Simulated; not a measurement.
# How long does CCSD(T) take for SiHSeS?

SiHSeS has 4 atoms, and is taken here with a charge of −1 and with spin multiplicity 1. A run at the CCSD(T)/def2-TZVPPD level (173 basis functions) finished in 37 s, on 2 threads of an Arm Neoverse V2. Every run below took under a minute.

Neighbour distances: Si–Se 2.44 Å, Si–S 2.02 Å, Se–H 1.47 Å. Single points, computed with an electronic-structure code. Settings: def2-TZVPPD (173 functions). Each one ran with 2 threads of an Arm Neoverse V2.
- PBE-D4: 1.9 s; energy −3089.30545 hartree
- r²SCAN-D4: 4.6 s; energy −3089.91006 hartree
- B3LYP-D4: 3.6 s; energy −3090.05646 hartree
- PBE0-D4: 3.1 s; energy −3089.43383 hartree, HOMO–LUMO gap 3.91 eV
- ωB97M-V: 11 s; energy −3089.80061 hartree
- CCSD(T) (19 frozen orbitals): 37 s; energy −3087.61956 hartree, correlation energy −0.61975 hartree

At the same numerical settings on the same kind of machine, r²SCAN-D4 took about 2.4 times as long as PBE-D4, ωB97M-V about 5.5 times and CCSD(T) about 19 times.

The CCSD(T) run was launched with `dft run in.yaml --threads 2 --pin off --events-out ev --progress --plain --max-ram 4352MiB`.

Times are wall-clock times, each measured once on a host shared with other jobs, which makes it rough. The program was a development build of December 2026, and later builds may differ in speed. Unless noted, its times include a search for a lower state from other starts. Results belong to these settings; their convergence is not shown here.
